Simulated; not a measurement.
# How long does CCSD(T) take for CH6GeO2Si?

CH6GeO2Si (SMILES O=C[SiH](O)[GeH3]) has 11 atoms, and is taken here as neutral and with spin multiplicity 1. A run at the CCSD(T)/def2-SVP level (122 basis functions) took 15 s, on 2 threads of an Intel Xeon Platinum 8488C (Sapphire Rapids).

Neighbour distances include: Ge–Si 2.38 Å, Si–O 1.66 Å, Si–C 1.93 Å, C–O 1.22 Å. Single points, computed with an electronic-structure code. Each run used 2 threads of an Intel Xeon Platinum 8488C (Sapphire Rapids).

| Method | Basis | Energy (hartree) | Correlation energy (hartree) | Wall time | Notes |
| --- | --- | --- | --- | --- | --- |
| MP2 | def2-TZVPP (267 functions) | −2556.51205 | −1.01025 | 7.8 s | 17 frozen orbitals |
| CCSD(T) | def2-SVP (122 functions) | −2555.78576 | −0.89155 | 15 s | 17 frozen orbitals |

No ratio is drawn from the two times, since the runs differ in settings.

Another geometry was used too. Neighbour distances include: Ge–Si 2.34 Å, Si–O 1.62 Å, Si–C 1.93 Å, C–O 1.21 Å. Single point, run with an electronic-structure code. Settings: def2-SVP (122 functions); no search from other starts. r²SCAN-D4 took 1.7 s on 2 threads of an Intel Xeon Platinum 8488C (Sapphire Rapids). Result: energy −2558.03115 hartree, HOMO–LUMO gap 3.05 eV.

The CCSD(T)/def2-SVP run was launched with `dft run input.yaml --threads 2 --pin off --max-ram 5220MiB --events-out events.jsonl --progress --plain --runs-dir runs`.

Each time is the wall time of a single run on a shared host, where other jobs can slow it. The program was a development build of December 2026, and later builds may differ in speed. Unless noted, its times include a search for a lower state from other starts. The results hold for the settings shown, and need not be converged.
